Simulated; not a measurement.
# CrPdAs at 2 levels of theory: results, times and hardware

The system is a crystal of composition CrPdAs. A run at the r²SCAN level (9 atoms, 6×6×10 k mesh) finished in 8.9 min, on 2 threads of an Arm Neoverse N1.

Cell: 9 atoms, space group P-62m, edges of 6.696, 6.696 and 3.669 Å, angles of 90°, 90° and 120°, 15.83 Å³ per atom. Single points with forces, stress, Bader charges, populations and fields on a grid, run with an electronic-structure code. Settings: plane waves to 500 eV with PAW; a 6×6×10 k mesh; spin-polarised. Hardware for each run: 2 threads of an Arm Neoverse N1.

| Method | Gap (eV) | Pressure (GPa) | Largest force (eV/Å) | Net moment (μB) | Wall time |
| --- | --- | --- | --- | --- | --- |
| PBE | none | −0.9 | 0.061 | 9.56 | 5.0 min |
| r²SCAN | none | −1.4 | 0.052 | 9.94 | 8.9 min |

No ratio is drawn from the two times, since the runs differ in settings.

The r²SCAN run was launched with `dft run input.yaml --threads 2 --pin off --max-ram 4096MiB --backend cpu --events-out ev --progress --plain --runs-dir out`.

Each time is the wall time of a single run on a shared host, where other jobs can slow it. The times of the program are those of a development build of December 2026. With spin, its times can include a search for a lower state. The results hold for the settings shown, and need not be converged.
